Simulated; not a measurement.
# GeSiH5OCl: results and run times by method

GeSiH5OCl (SMILES Cl[SiH2][O][GeH3]) has 9 atoms, and is taken here as neutral and with spin multiplicity 1. A run at the CCSD(T)/def2-TZVPP level (233 basis functions) took 2.5 min, on 4 threads of an Arm Neoverse V1. Every run below took under five minutes.

Neighbour distances include: Ge–O 1.79 Å, Si–Cl 2.06 Å, Si–O 1.62 Å, Ge–H 1.53 to 1.54 Å. Single points, run with an electronic-structure code. Each run used 4 threads of an Arm Neoverse V1.

| Method | Basis | Energy (hartree) | Correlation energy (hartree) | HOMO–LUMO gap (eV) | Dipole (D) | Wall time | Notes |
| --- | --- | --- | --- | --- | --- | --- | --- |
| PBE-D4 | def2-TZVPP (233 functions) | −2904.35349 | – | 6.11 | 1.68 | 2.5 s | also forces |
| r²SCAN-D4 | def2-TZVPP (233 functions) | −2904.99374 | – | 6.81 | 1.73 | 5.5 s | also forces |
| B3LYP-D4 | def2-TZVPP (233 functions) | −2905.19428 | – | 7.95 | 1.73 | 6.5 s | also forces |
| PBE0-D4 | def2-TZVPP (233 functions) | −2904.47953 | – | 8.39 | – | 4.4 s |  |
| ωB97X-V | def2-TZVPP (233 functions) | −2904.76783 | – | 12.87 | – | 9.5 s |  |
| B2PLYP | def2-TZVPP (233 functions) | −2904.42705 | – | – | – | 6.5 s | 20 frozen orbitals |
| MP2 | def2-QZVPP (436 functions) | −2902.94542 | −1.11873 | – | – | 32 s | 20 frozen orbitals |
| CCSD(T) | def2-TZVPP (233 functions) | −2902.63680 | −0.87891 | – | – | 2.5 min | 20 frozen orbitals |

At the same numerical settings on the same kind of machine, r²SCAN-D4/def2-TZVPP took about 2.2 times as long as PBE-D4/def2-TZVPP, and B3LYP-D4/def2-TZVPP about 2.6 times. No ratio to PBE-D4/def2-TZVPP is drawn for the other higher levels, since the runs differ in settings.

The CCSD(T)/def2-TZVPP run was launched with `dft run in.yaml --threads 4 --pin off --events-out ev --progress --plain --max-ram 10444MiB`.

Each time is the wall time of a single run on a host shared with other jobs, which makes it rough. The program was a development build of December 2026, and later builds may differ in speed. Unless noted, its times include a search for a lower state from other starts. The results hold for the settings shown, and need not be converged.
